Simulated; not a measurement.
# How long does CCSD(T) take for Si4O4?

Si4O4 has 8 atoms, and is taken here as neutral and with spin multiplicity 1. A run at the CCSD(T)/def2-SVP level (128 basis functions) finished in 12 s, on 4 threads of an Arm Neoverse V2, building on an earlier run.

Neighbour distances: Si–O 1.68 Å. Single points, run with an electronic-structure code. Settings: no search from other starts. Each run used 4 threads of an Arm Neoverse V2.

| Method | Basis | Energy (hartree) | Correlation energy (hartree) | HOMO–LUMO gap (eV) | Wall time | Notes |
| --- | --- | --- | --- | --- | --- | --- |
| BLYP-D4 | def2-TZVP (272 functions) | −1459.33703 | – | 2.52 | 3.6 s | started from an earlier run |
| PBE-D4 | def2-TZVP (272 functions) | −1458.42861 | – | 2.48 | 3.7 s | started from an earlier run |
| B97M-V | def2-TZVP (272 functions) | −1458.92016 | – | 2.93 | 13 s | started from an earlier run |
| r²SCAN-D4 | def2-TZVP (272 functions) | −1459.05403 | – | 2.75 | 7.0 s | started from an earlier run |
| HF | STO-3G (56 functions) | −1437.91291 | – | 11.06 | 0.25 s |  |
| PBE0-D4 | def2-TZVP (272 functions) | −1458.50771 | – | 4.34 | 7.0 s | started from an earlier run |
| MP2 | def2-TZVP (272 functions) | −1456.93214 | −1.29345 | – | 7.0 s | 24 frozen orbitals; started from an earlier run |
| RPA@PBE | def2-TZVP (272 functions) | −1457.55267 | −2.03058 | – | 10 s | 24 frozen orbitals; started from an earlier run |
| CCSD(T) | def2-SVP (128 functions) | −1455.91945 | −1.08987 | – | 12 s | 24 frozen orbitals; started from an earlier run |

No ratio to PBE-D4/def2-TZVP is drawn for the higher levels, because of different settings or a start from an earlier run.

The CCSD(T)/def2-SVP run was launched with `dft run in.yaml --threads 4 --pin off --events-out ev --progress --plain --max-ram 4787MiB`.

Each time is the wall time of a single run on a host shared with other jobs, which makes it rough. The times of the program are those of a development build of December 2026. The results hold for the settings shown, and need not be converged.
